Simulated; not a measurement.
# Si2OClF2: results and run times by method

Si2OClF2 (SMILES [O][Si](F)(Cl)[Si]F) has 6 atoms, and is taken here as neutral and with spin multiplicity 2. A run at the r²SCAN-D4/def2-SVP level (96 basis functions) finished in 3.0 s, on 2 threads of an Intel Xeon Platinum 8488C (Sapphire Rapids). Every run below took under ten seconds.

Neighbour distances: Si–Cl 2.03 Å, Si–Si 2.40 Å, Si–F 1.62 Å, Si–O 1.51 Å. Single points, computed with an electronic-structure code. Settings: unrestricted. Hardware for each run: 2 threads of an Intel Xeon Platinum 8488C (Sapphire Rapids).

| Method | Basis | Energy (hartree) | Wall time | Notes |
| --- | --- | --- | --- | --- |
| r²SCAN-D4 | def2-SVP (96 functions) | −1313.45339 | 3.0 s | no search from other starts |
| HF | STO-3G (42 functions) | −1295.70512 | 1.9 s |  |

No cost ratio is given, since the runs differ in settings.

The r²SCAN-D4/def2-SVP run was launched with `dft run input.yaml --threads 2 --pin off --max-ram 4350MiB --events-out events.jsonl --progress --plain --runs-dir runs`.

Each time is the wall time of a single run on a host shared with other jobs, which makes it rough. The times of the program are those of a development build of December 2026. Unless noted, its times include a search for a lower state from other starts. Results belong to these settings; their convergence is not shown here.
